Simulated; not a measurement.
# What PBE and PBE0 cost for ZnH4O4

ZnH4O4 has 9 atoms, and is taken here with a charge of −2 and with spin multiplicity 3, which need not be its ground state. A run at the PBE0-D4/def2-TZVPD level (247 basis functions) finished in 73 s, on 4 threads of an Arm Neoverse V1. Every run below took under five minutes.

Neighbour distances: Zn–O 2.04 Å, O–H 0.97 Å. Single points, computed with an electronic-structure code. Settings: def2-TZVPD (247 functions); unrestricted; no search from other starts. Hardware for each run: 4 threads of an Arm Neoverse V1.

| Method | Energy (hartree) | Wall time | Notes |
| --- | --- | --- | --- |
| PBE-D4 | −2082.19287 | 44 s | started from an earlier run |
| r²SCAN-D4 | −2082.59577 | 90 s | started from an earlier run |
| PBE0-D4 | −2082.16455 | 73 s |  |

No ratio to PBE-D4 is drawn for r²SCAN-D4 or PBE0-D4, because of different settings or a start from an earlier run. The highest filled level lies above zero in at least one run, where the extra charge is then held only by the finite basis.

The PBE0-D4 run was launched with `dft run in.yaml --threads 4 --pin off --events-out ev --progress --plain --max-ram 3916MiB`.

Each time is the wall time of a single run on a host shared with other jobs, which makes it rough. The times of the program are those of a development build of December 2026. Results belong to these settings; their convergence is not shown here.
